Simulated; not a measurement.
# C2H8Si2: results and run times by method

C2H8Si2 has 12 atoms, and is taken here as neutral and with spin multiplicity 3, which need not be its ground state. A run at the PBE0-D4/def2-TZVP level (184 basis functions) finished in 10 s, on 4 threads of an Intel Xeon at 2.5 GHz. Every run below took under a minute.

Neighbour distances: Si–Si 2.66 Å, Si–C 1.92 Å, Si–H 1.51 Å, C–H 1.11 Å. Single points, run with an electronic-structure code. Settings: def2-TZVP (184 functions); unrestricted; no search from other starts. Hardware for each run: 4 threads of an Intel Xeon at 2.5 GHz.

| Method | Energy (hartree) | Wall time | Notes |
| --- | --- | --- | --- |
| PBE-D4 | −659.44679 | 5.5 s | started from an earlier run |
| r²SCAN-D4 | −659.74694 | 8.0 s | started from an earlier run |
| PBE0-D4 | −659.50369 | 10 s |  |

No ratio to PBE-D4 is drawn for r²SCAN-D4 or PBE0-D4, because of different settings or a start from an earlier run.

The PBE0-D4 run was launched with `dft run in.yaml --threads 4 --pin off --events-out ev --progress --plain --max-ram 3916MiB`.

Each time is the wall time of a single run on a shared host, where other jobs can slow it. The program was a development build of December 2026, and later builds may differ in speed. The results hold for the settings shown, and need not be converged.
